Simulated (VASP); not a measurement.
# How long does r²SCAN take for Mo?

The system is a crystal of composition Mo. A relaxation of cell and atoms at the r²SCAN level (1 atom, 6×6×6 k mesh) needed 69 s in VASP, with 1 MPI rank on an Intel Xeon Platinum 8375C (Ice Lake). Every run below took under five minutes.

Starting cell: 1 atom, space group Pm-3m, edges of 2.553 Å, angles of 90°, 16.64 Å³ per atom. Relaxations of cell and atoms, computed with VASP 6.6.1. Settings: plane waves to 600 eV with PAW (Mo_sv); a 6×6×6 k mesh; no spin polarisation.

| Method | Relaxed volume (Å³/atom) | Gap (eV) | Wall time | Hardware |
| --- | --- | --- | --- | --- |
| PBE | 17.55 | none | 10 s | 1 MPI rank, Intel Xeon 6975P-C (Granite Rapids) |
| PBEsol | 16.98 | none | 6.9 s | 1 MPI rank, AMD EPYC 9R45 (Zen 5) |
| r²SCAN | 17.34 | none | 69 s | 1 MPI rank, Intel Xeon Platinum 8375C (Ice Lake) |

No ratio to PBE is drawn for r²SCAN, since the runs differ in hardware. The cell relaxes to 17.34 Å³ per atom with r²SCAN, against 17.55 with PBE. The time of r²SCAN includes a first step with PBE, which took 5.1 s.

Each step of the r²SCAN run was launched with `mpirun -np 1 vasp_std > vasp.out`.

Times are wall-clock times, each measured once on a host shared with other jobs, which makes it rough. The results hold for the settings shown, and need not be converged.
